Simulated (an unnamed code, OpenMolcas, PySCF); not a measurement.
# Si3H7: results and run times by method

Si3H7 (SMILES [SiH3][SiH][SiH3]) has 10 atoms, and is taken here as neutral and with spin multiplicity 2. A run at the CCSD(T)/def2-SVP level (89 basis functions) needed 12 s in the unnamed code, on 1 thread of an Arm Neoverse V2. Every run below took under five minutes.

Neighbour distances: Si–Si 2.35 Å, Si–H 1.49 to 1.50 Å. Single points, computed with the unnamed code. Settings: def2-SVP (89 functions); unrestricted. Each run used 1 thread of an Arm Neoverse V2.

| Method | Energy (hartree) | Correlation energy (hartree) | Wall time | Notes |
| --- | --- | --- | --- | --- |
| PBE | −871.88394 | – | 3.6 s |  |
| SVWN5 | −868.80430 | – | 1.6 s |  |
| r²SCAN | −872.27193 | – | 10 s |  |
| HF | −870.55364 | – | 1.4 s |  |
| B3LYP | −872.41774 | – | 4.2 s |  |
| PBE0-D4 | −871.98786 | – | 4.8 s |  |
| ωB97M-V | −872.25286 | – | 20 s |  |
| B2PLYP | −871.95091 | – | 5.1 s | 15 frozen orbitals |
| MP2 | −870.84297 | −0.28934 | 1.4 s | 15 frozen orbitals |
| RPA@PBE | −871.12735 | −0.60997 | 4.5 s | 15 frozen orbitals |
| CCSD(T) | −870.91846 | −0.36483 | 12 s | 15 frozen orbitals |

No ratio to PBE is drawn for the higher levels, because of different settings or searches for a lower state. MP2 gives 79 % of the correlation energy of CCSD(T).

Another geometry was used too. Neighbour distances: Si–Si 2.32 Å, Si–H 1.49 Å. Single points, computed with OpenMolcas 26.06. Settings: cc-pVDZ (89 functions). Hardware for each run: 1 thread of an Intel Xeon 6975P-C (Granite Rapids).

| Method | Energy (hartree) | Dipole (D) | Notes |
| --- | --- | --- | --- |
| PBE | −872.15275 | 0.08 | unrestricted; also forces |
| r²SCAN | −872.53758 | 0.05 | unrestricted |
| HF | −870.82615 | 0.07 | unrestricted; also forces |
| PBE0 | −872.25160 | 0.06 | unrestricted; also forces |
| CCSD(T) | −871.19560 | – | 15 frozen orbitals; restricted open-shell |

On like hardware and at like settings, PBE0 took about as long as PBE. No ratio to PBE is drawn for r²SCAN or CCSD(T), since the runs differ in settings.

Another geometry was used too. Neighbour distances: Si–Si 2.33 Å, Si–H 1.49 to 1.50 Å. Single points, computed with PySCF 2.14.0 (with in-house routines). Settings: def2-TZVP (153 functions); unrestricted; density fitting. Each one ran with 1 thread of an Arm Neoverse V1.

| Method | Energy (hartree) | Dipole (D) |
| --- | --- | --- |
| PBE-D3(BJ) | −872.19933 | 0.05 |
| M06-L | −872.65492 | 0.09 |
| HF | −870.85928 | 0.09 |
| PBE0-D3(BJ) | −872.29204 | 0.06 |

The CCSD(T)/def2-SVP run was launched with `dft run job.yaml --threads 1 --pin off --max-ram 3480MiB --events-out events.jsonl --progress --plain --runs-dir runs`.

Times are wall-clock times, each measured once on a shared host, where other jobs can slow it. The unnamed code was a development build of December 2026, and later builds may differ in speed. Unless noted, its times include a search for a lower state from other starts. Results belong to these settings; their convergence is not shown here.
